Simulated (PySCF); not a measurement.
# How long does PBE0 take for C7H12P?

C7H12P (SMILES C=CC1=CCC[PH+]1C) has 20 atoms, and is taken here with a charge of +1 and with spin multiplicity 1. An NMR calculation at the PBE0/pcSseg-1 level (203 basis functions) finished in 64 s in PySCF, on 1 thread of an Intel Xeon Platinum 8259CL (Cascade Lake). Every run below took under five minutes.

Neighbour distances: C–P 1.79 to 1.82 Å, C–C 1.34 to 1.54 Å, P–H 1.41 Å, C–H 1.09 to 1.10 Å. NMR calculations, run with PySCF 2.14.0 (with in-house routines). Settings: pcSseg-1 (203 functions); density fitting. Each run used 1 thread of an Intel Xeon Platinum 8259CL (Cascade Lake).

| Method | Mean C shielding (ppm) | Mean H shielding (ppm) | HOMO–LUMO gap (eV) | Wall time | Notes |
| --- | --- | --- | --- | --- | --- |
| CAM-B3LYP | 91.7 | 27.14 | 7.96 | 61 s |  |
| PBE0 | 94.9 | 26.99 | 5.74 | 64 s | continuum solvent, dimethylsulfoxide |

No ratio is drawn from the two times, since the runs differ in settings.

Each time is the wall time of a single run on a shared host, where other jobs can slow it. The results hold for the settings shown, and need not be converged.
